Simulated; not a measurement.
# Timings for B2H4F2: PBE, MP2 and more

B2H4F2 has 8 atoms, and is taken here with a charge of +1 and with spin multiplicity 2. A run at the MP2/def2-TZVP level (148 basis functions) needed 3.9 s, on 1 thread of an Arm Neoverse V1.

Neighbour distances: B–F 1.29 to 1.55 Å, B–H 1.19 to 1.28 Å. Single points, run with an electronic-structure code. Settings: def2-TZVP (148 functions); unrestricted. Each one ran with 1 thread of an Arm Neoverse V1.
- PBE: 4.8 s; energy −251.28134 hartree
- HF: 2.3 s; energy −250.38121 hartree
- B3LYP: 6.0 s; energy −251.58056 hartree
- ωB97M-V: 19 s; energy −251.47548 hartree
- MP2 (4 frozen orbitals): 3.9 s; energy −251.06602 hartree, correlation energy −0.68481 hartree

No ratio to PBE is drawn for B3LYP, ωB97M-V or MP2, because of searches for a lower state.

The MP2 run was launched with `dft run input.yaml --threads 1 --pin off --max-ram 3480MiB --events-out events.jsonl --progress --plain --runs-dir runs`.

Each time is the wall time of a single run on a host shared with other jobs, which makes it rough. The program was a development build of December 2026, and later builds may differ in speed. Unless noted, its times include a search for a lower state from other starts. The results hold for the settings shown, and need not be converged.
